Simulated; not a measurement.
# The cost of calculations on Ge17H24

Ge17H24 has 41 atoms, and is taken here with a charge of +1 and with spin multiplicity 2. A run at the PBE0-D4/def2-TZVP level (960 basis functions) finished in 18 s, on one NVIDIA H100 GPU and 11 threads of an AMD EPYC 7R13 (Zen 3).

Neighbour distances: Ge–Ge 2.43 to 2.44 Å, Ge–H 1.54 to 1.55 Å. Single points, run with an electronic-structure code. Settings: def2-TZVP (960 functions); unrestricted; no search from other starts; density fitting. Each one ran with one NVIDIA H100 GPU and 11 threads of an AMD EPYC 7R13 (Zen 3).

| Method | Energy (hartree) | Wall time | Notes |
| --- | --- | --- | --- |
| PBE-D4 | −35318.31187 | 8.5 s | started from an earlier run |
| PBE0-D4 | −35319.24520 | 18 s |  |
| ωB97M-V | −35321.56650 | 58 s | started from an earlier run |

No ratio to PBE-D4 is drawn for PBE0-D4 or ωB97M-V, because of different settings or a start from an earlier run.

The PBE0-D4 run was launched with `dft run in.yaml --threads 11 --pin off --events-out ev --progress --plain --max-ram 110592MiB --backend cuda --devices 0, --max-vram 75GiB`.

Times are wall-clock times, each measured once on a shared host, where other jobs can slow it. The program was a development build of December 2026, and later builds may differ in speed. The results hold for the settings shown, and need not be converged.
